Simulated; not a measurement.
# NbOCl3: results and run times by method

NbOCl3 (SMILES [O]=[Nb]([Cl])([Cl])[Cl]) has 5 atoms, and is taken here as neutral and with spin multiplicity 1. A run at the CCSD(T)/def2-TZVPP level (213 basis functions) needed 1.9 min, on 4 threads of an Arm Neoverse V2.

Neighbour distances: Nb–Cl 2.27 Å, Nb–O 1.68 Å. Single points, run with an electronic-structure code. Settings: core potential. Hardware for each run: 4 threads of an Arm Neoverse V2.

| Method | Basis | Energy (hartree) | Correlation energy (hartree) | HOMO–LUMO gap (eV) | Dipole (D) | Wall time | Notes |
| --- | --- | --- | --- | --- | --- | --- | --- |
| LDA | def2-TZVPP (213 functions) | −1508.08498 | – | 4.35 | – | 1.1 s |  |
| revPBE-D4 | def2-TZVPP (213 functions) | −1512.96145 | – | 4.42 | – | 1.9 s |  |
| B97M-V | def2-TZVPP (213 functions) | −1512.79808 | – | 4.93 | – | 7.5 s |  |
| r²SCAN-D4 | def2-TZVPP (213 functions) | −1513.08186 | – | 4.82 | 1.08 | 4.7 s | also forces |
| HSE06-D4 | def2-TZVPP (213 functions) | −1512.59362 | – | 5.78 | – | 3.2 s |  |
| LC-ωPBE | def2-TZVPP (213 functions) | −1512.73334 | – | 11.48 | – | 2.3 s |  |
| PBE0-D4 | def2-TZVPP (213 functions) | −1512.62039 | – | 6.56 | – | 2.9 s |  |
| PBE-QIDH | def2-TZVPP (213 functions) | −1512.29938 | – | – | – | 4.6 s | 16 frozen orbitals |
| MP2 | def2-QZVPP (348 functions) | −1511.51170 | −1.40804 | – | – | 9.0 s | 16 frozen orbitals |
| RPA@PBE | def2-TZVPP (213 functions) | −1511.89100 | −1.91990 | – | – | 4.0 s | 16 frozen orbitals |
| CCSD(T) | def2-TZVPP (213 functions) | −1511.40775 | −1.35082 | – | – | 1.9 min | 16 frozen orbitals |

At the same numerical settings on the same kind of machine, PBE-QIDH/def2-TZVPP took about 4.4 times as long as LDA/def2-TZVPP, RPA@PBE/def2-TZVPP about 3.8 times and CCSD(T)/def2-TZVPP about 110 times. No ratio to LDA/def2-TZVPP is drawn for r²SCAN-D4/def2-TZVPP or MP2/def2-QZVPP, since the runs differ in settings.

The CCSD(T)/def2-TZVPP run was launched with `dft run in.yaml --threads 4 --pin off --events-out ev --progress --plain --max-ram 10444MiB`.

Each time is the wall time of a single run on a shared host, where other jobs can slow it. The times of the program are those of a development build of December 2026. Unless noted, its times include a search for a lower state from other starts. Results belong to these settings; their convergence is not shown here.
